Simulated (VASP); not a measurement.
# Si31C32 at 2 levels of theory: results, times and hardware

The system is a supercell of composition Si31C32 with a charge of +1 per cell. A run at the HSE06 level (63 atoms, 1×1×1 k mesh) needed 34 min in VASP, on one NVIDIA H100 GPU and 4 MPI ranks on an AMD EPYC 7R13 (Zen 3).

Cell: 63 atoms, edges of 8.714 Å, angles of 90°, 10.50 Å³ per atom. Single points with forces, stress and populations, computed with VASP 6.6.1. Settings: plane waves to 520 eV with PAW (C, Si); a 1×1×1 k mesh; spin-polarised.
- PBEsol: 7.8 min with 1 MPI rank on an Intel Xeon Platinum 8488C (Sapphire Rapids); largest force 0.226 eV/Å, net moment 0.98 μB
- HSE06 (PRECFOCK = Fast): 34 min on one NVIDIA H100 GPU and 4 MPI ranks on an AMD EPYC 7R13 (Zen 3); largest force 0.310 eV/Å, net moment 1.00 μB

No ratio is drawn from the two times, since the runs differ in hardware and settings. The time of HSE06 includes a first step with PBE, which took 16 min. A busy host probably lengthened the run of HSE06.

Each step of the HSE06 run was launched with `mpirun -np 4 vasp_gam > vasp.out`.

Times are wall-clock times, each measured once on a host shared with other jobs, which makes it rough. Other jobs may have used the GPU too. The 1×1×1 mesh is coarse, and a denser one would cost more. Results belong to these settings; their convergence is not shown here.
